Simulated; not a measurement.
# C2H5Na: results and run times by method

C2H5Na has 8 atoms, and is taken here as neutral and with spin multiplicity 1. A geometry optimisation at the PBE0-D4/def2-TZVP level (124 basis functions) needed 53 s, on 2 threads of an Arm Neoverse V2.

Neighbour distances at the start: Na–C 2.44 Å, C–C 1.47 Å, Na–H 2.00 Å, C–H 1.11 to 1.13 Å. Geometry optimisation, run with an electronic-structure code. Settings: def2-TZVP (124 functions). PBE0-D4 took 53 s on 2 threads of an Arm Neoverse V2. Result: energy −241.29631 hartree, dipole 5.53 D.

Neighbour distances at the start: Na–C 2.33 Å, C–C 1.52 Å, Na–H 1.97 Å, C–H 1.10 Å. Geometry optimisation, computed with an electronic-structure code. Settings: def2-SVP (68 functions). PBE-D4 took 25 s on 2 threads of an Arm Neoverse V2. Result: energy −240.99213 hartree, dipole 5.04 D.

The PBE0-D4/def2-TZVP run was launched with `dft run in.yaml --threads 2 --pin off --events-out ev --progress --plain --max-ram 4352MiB`.

Times are wall-clock times, each measured once on a shared host, where other jobs can slow it. The times of the program are those of a development build of December 2026. Unless noted, its times include a search for a lower state from other starts. The results hold for the settings shown, and need not be converged.
